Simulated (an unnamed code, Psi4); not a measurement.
MoOCl3F at 13 levels of theory: results, times and hardware

MoOCl3F (SMILES [O]=[Mo]([F])([Cl])([Cl])[Cl]) has 6 atoms, and is taken here as neutral and with spin multiplicity 1. A run at the CCSD(T)/def2-TZVPP level (244 basis functions) took 7.4 min in the unnamed code, on 4 threads of an Arm Neoverse V1.

Neighbour distances: Mo–Cl 2.27 Å, Mo–F 1.85 Å, Mo–O 1.64 Å. Single points, run with the unnamed code. Settings: core potential. Each one ran with 4 threads of an Arm Neoverse V1.

Method     Basis                       Energy (hartree)  Correlation energy (hartree)  HOMO–LUMO gap (eV)  Dipole (D)  Wall time  Notes
LDA        def2-TZVPP (244 functions)  −1618.53101       –                             1.89                –           1.8 s
revPBE-D4  def2-TZVPP (244 functions)  −1624.01288       –                             1.94                –           3.1 s
B97M-V     def2-TZVPP (244 functions)  −1623.82227       –                             2.26                –           13 s
r²SCAN-D4  def2-TZVPP (244 functions)  −1624.11824       –                             2.17                0.52        8.5 s      also forces
HSE06-D4   def2-TZVPP (244 functions)  −1623.54954       –                             3.03                –           6.0 s
PBE0-D4    def2-TZVPP (244 functions)  −1623.57980       –                             3.79                –           5.5 s
ωB97X-V    def2-TZVPP (244 functions)  −1623.88940       –                             8.08                –           13 s
B2PLYP     def2-TZVPP (244 functions)  −1623.65748       –                             –                   –           9.5 s      17 frozen orbitals
MP2        def2-QZVPP (405 functions)  −1622.45295       −1.83627                      –                   –           26 s       17 frozen orbitals
RPA@PBE    def2-TZVPP (244 functions)  −1622.90516       −2.45618                      –                   –           12 s       17 frozen orbitals
CCSD(T)    def2-TZVPP (244 functions)  −1622.29625       −1.73348                      –                   –           7.4 min    17 frozen orbitals

At the same numerical settings on the same kind of machine, B2PLYP/def2-TZVPP took about 5.3 times as long as LDA/def2-TZVPP, RPA@PBE/def2-TZVPP about 6.6 times and CCSD(T)/def2-TZVPP about 250 times. No ratio to LDA/def2-TZVPP is drawn for r²SCAN-D4/def2-TZVPP or MP2/def2-QZVPP, since the runs differ in settings.

Neighbour distances: Mo–Cl 2.27 Å, Mo–F 1.85 Å, Mo–O 1.64 Å. Single points, run with Psi4 1.11. Settings: density fitting; core potential.

Method     Basis                       Energy (hartree)  Correlation energy (hartree)  HOMO–LUMO gap (eV)  Dipole (D)  Notes
PBE-D4     def2-TZVPP (244 functions)  −1623.55864       –                             1.93                0.50
r²SCAN-D4  def2-TZVPP (244 functions)  −1624.11804       –                             2.17                0.51
B3LYP-D4   def2-TZVPP (244 functions)  −1624.29407       –                             3.36                0.62
MP2        def2-QZVPP (405 functions)  −1622.45243       −1.83596                      –                   –           17 frozen orbitals; density fitting for correlation

No ratio to PBE-D4/def2-TZVPP is drawn for r²SCAN-D4/def2-TZVPP, B3LYP-D4/def2-TZVPP or MP2/def2-QZVPP, since the runs differ in hardware or settings.

The CCSD(T)/def2-TZVPP run was launched with:
    dft run in.yaml --threads 4 --pin off --events-out ev --progress --plain --max-ram 10444MiB

Times are wall-clock times, each measured once on a shared host, where other jobs can slow it. The unnamed code was a development build of December 2026, and later builds may differ in speed. Unless noted, its times include a search for a lower state from other starts. Results belong to these settings; their convergence is not shown here.
